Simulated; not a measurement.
# What PBEsol and r²SCAN cost for HgGa2Te4

The system is a crystal of composition HgGa2Te4. A relaxation of cell and atoms at the r²SCAN+rVV10 level (7 atoms, 4×4×6 k mesh) took 2.1 min, on 4 threads of an Arm Neoverse V1.

Starting cell: 7 atoms, space group Cmmm, edges of 6.957, 6.957 and 4.072 Å, angles of 90°, 90° and 111.1°, 26.27 Å³ per atom. Relaxation of cell and atoms, computed with an electronic-structure code. Further output: fields on a grid. Settings: plane waves to 500 eV with PAW; a 4×4×6 k mesh; no spin polarisation. r²SCAN+rVV10 took 2.1 min on 4 threads of an Arm Neoverse V1. Result: relaxed volume 26.93 Å³/atom, no gap.

Starting cell: 7 atoms, space group P1, edges of 6.985, 6.978 and 4.036 Å, angles of 90.2°, 90.8° and 112.3°, 26.00 Å³ per atom. Relaxation of cell and atoms, run with an electronic-structure code. Settings: plane waves to 420 eV with PAW; a 4×4×4 k mesh; no spin polarisation. PBEsol took 95 s on 4 threads of an Arm Neoverse V1. Result: relaxed volume 26.23 Å³/atom, no gap.

The r²SCAN+rVV10 run was launched with `dft run input.yaml --threads 4 --pin off --max-ram 4608MiB --backend cpu --events-out ev --progress --plain --runs-dir out`.

Each time is the wall time of a single run on a shared host, where other jobs can slow it. The times of the program are those of a development build of December 2026. Results belong to these settings; their convergence is not shown here.
